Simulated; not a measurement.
The cost of calculations on CH7ClSi

CH7ClSi has 10 atoms, and is taken here as neutral and with spin multiplicity 1. A run at the CCSD(T)/def2-TZVPP level (213 basis functions) needed 27 s, on 4 threads of an Arm Neoverse V2. Every run below took under a minute.

Neighbour distances include: Si–Cl 2.06 Å, Si–C 1.86 Å, Si–H 1.48 Å, C–H 1.09 Å. No bond of normal length joins CH5ClSi and H2, which come within 2.98 Å. The geometry need not be a minimum. Single points, computed with an electronic-structure code. Each run used 4 threads of an Arm Neoverse V2.

Method     Basis                       Energy (hartree)  Correlation energy (hartree)  HOMO–LUMO gap (eV)  Wall time  Notes
LDA        def2-TZVPP (213 functions)  −788.98381        –                             –                   0.70 s
PBE-D4     def2-TZVPP (213 functions)  −791.67202        –                             –                   1.0 s
B97M-V     def2-TZVPP (213 functions)  −791.88638        –                             –                   4.6 s
r²SCAN-D4  def2-TZVPP (213 functions)  −791.99354        –                             –                   2.2 s
HF         STO-3G (30 functions)       −781.68696        –                             –                   0.10 s
B3LYP-D4   def2-TZVPP (213 functions)  −792.13617        –                             –                   1.4 s
PBE0-D4    def2-TZVPP (213 functions)  −791.75206        –                             9.32                1.4 s
ωB97M-V    def2-TZVPP (213 functions)  −791.98967        –                             –                   4.3 s
PBE-QIDH   def2-TZVPP (213 functions)  −791.57772        –                             –                   2.5 s      11 frozen orbitals
MP2        def2-QZVPP (407 functions)  −791.04270        −0.57126                      –                   8.0 s      11 frozen orbitals
RPA@PBE    def2-TZVPP (213 functions)  −791.35765        −0.94877                      –                   2.2 s      11 frozen orbitals
CCSD(T)    def2-TZVPP (213 functions)  −791.05113        −0.60427                      –                   27 s       11 frozen orbitals

With matching settings and hardware, PBE-QIDH/def2-TZVPP took about 2.5 times as long as PBE-D4/def2-TZVPP, RPA@PBE/def2-TZVPP about 2.2 times and CCSD(T)/def2-TZVPP about 27 times. No ratio to PBE-D4/def2-TZVPP is drawn for MP2/def2-QZVPP, since the runs differ in settings.

The CCSD(T)/def2-TZVPP run was launched with:
    dft run in.yaml --threads 4 --pin off --events-out ev --progress --plain --max-ram 9574MiB

Each time is the wall time of a single run on a host shared with other jobs, which makes it rough. The times of the program are those of a development build of December 2026. Unless noted, its times include a search for a lower state from other starts. The results hold for the settings shown, and need not be converged.
